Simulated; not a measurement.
Timings for C3HBrFNS: r²SCAN, CCSD(T) and more

C3HBrFNS (SMILES Fc1scnc1Br) has 8 atoms, and is taken here as neutral and with spin multiplicity 1. A run at the CCSD(T)/def2-SVP level (125 basis functions) needed 41 s, on 2 threads of an Arm Neoverse V1. Every run below took under a minute.

Neighbour distances include: C–Br 1.87 Å, C–S 1.74 to 1.75 Å, C–F 1.32 Å, C–N 1.30 to 1.36 Å. Single points, run with an electronic-structure code. Each run used 2 threads of an Arm Neoverse V1.

Method   Basis                       Energy (hartree)  Correlation energy (hartree)  Wall time  Notes
MP2      def2-TZVPP (259 functions)  −3239.44640       −1.35846                      16 s       19 frozen orbitals
CCSD(T)  def2-SVP (125 functions)    −3238.46166       −1.15170                      41 s       19 frozen orbitals

No ratio is drawn from the two times, since the runs differ in settings.

Another geometry was used too. Neighbour distances include: C–Br 1.87 Å, C–S 1.73 to 1.74 Å, C–F 1.32 Å, C–N 1.28 to 1.35 Å. Single point, computed with an electronic-structure code. Settings: def2-SVP (125 functions); no search from other starts. r²SCAN-D4 took 3.9 s on 2 threads of an Arm Neoverse V1. Result: energy −3241.02281 hartree, HOMO–LUMO gap 4.32 eV.

The CCSD(T)/def2-SVP run was launched with:
    dft run input.yaml --threads 2 --pin off --max-ram 5220MiB --events-out events.jsonl --progress --plain --runs-dir runs

Each time is the wall time of a single run on a shared host, where other jobs can slow it. The program was a development build of December 2026, and later builds may differ in speed. Unless noted, its times include a search for a lower state from other starts. Results belong to these settings; their convergence is not shown here.
